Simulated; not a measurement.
CH4NSi at 6 levels of theory: results, times and hardware

CH4NSi has 7 atoms, and is taken here as neutral and with spin multiplicity 2. A run at the CCSD(T)/def2-TZVPP level (160 basis functions) finished in 79 s, on 2 threads of an Arm Neoverse V1. Every run below took under five minutes.

Neighbour distances: Si–N 2.08 Å, Si–C 1.70 Å, N–H 1.01 to 1.02 Å, C–H 1.08 Å. Single points, computed with an electronic-structure code. Settings: def2-TZVPP (160 functions); unrestricted. Each run used 2 threads of an Arm Neoverse V1.

Method     Energy (hartree)  Correlation energy (hartree)  Wall time  Notes
PBE-D4     −384.41593        –                             4.0 s
r²SCAN-D4  −384.59829        –                             9.0 s
B3LYP-D4   −384.71201        –                             4.4 s
PBE0-D4    −384.44542        –                             5.0 s
ωB97M-V    −384.61422        –                             17 s
CCSD(T)    −384.03669        −0.52186                      79 s       7 frozen orbitals

No ratio to PBE-D4 is drawn for the higher levels, because of different settings or searches for a lower state. ⟨S²⟩ of the unrestricted determinant reaches 1.14, against 0.75 for a pure spin state. The T1 diagnostic reaches 0.053, so coupled cluster is less dependable here than usual.

The CCSD(T) run was launched with:
    dft run in.yaml --threads 2 --pin off --events-out ev --progress --plain --max-ram 4352MiB

Times are wall-clock times, each measured once on a host shared with other jobs, which makes it rough. The program was a development build of December 2026, and later builds may differ in speed. Unless noted, its times include a search for a lower state from other starts. The results hold for the settings shown, and need not be converged.
